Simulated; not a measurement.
# What HF and r²SCAN cost for SiN2H4Te

SiN2H4Te (SMILES N#N.[SiH3][TeH]) has 8 atoms, and is taken here as neutral and with spin multiplicity 1. A run at the r²SCAN-D4/def2-SVP level (92 basis functions) needed 6.3 s, on 1 thread of an AMD EPYC (Zen 3). Every run below took under ten seconds.

Neighbour distances: Si–Te 2.48 Å, N–N 1.11 Å, Te–H 1.64 Å, Si–H 1.46 Å. No bond of normal length joins N2 and SiH4Te, which come within 2.56 Å. Single points, computed with an electronic-structure code. Each run used 1 thread of an AMD EPYC (Zen 3).
- r²SCAN-D4 (def2-SVP, 92 functions; no search from other starts; core potential): 6.3 s; energy −669.25631 hartree
- HF (STO-3G, 50 functions): 2.8 s; energy −6942.55418 hartree

No ratio is drawn from the two times, since the runs differ in settings. A busy host probably lengthened the run of HF/STO-3G.

The r²SCAN-D4/def2-SVP run was launched with `dft run input.yaml --threads 1 --pin off --max-ram 2610MiB --events-out events.jsonl --progress --plain --runs-dir runs`.

Times are wall-clock times, each measured once on a shared host, where other jobs can slow it. The times of the program are those of a development build of December 2026. Unless noted, its times include a search for a lower state from other starts. The results hold for the settings shown, and need not be converged.
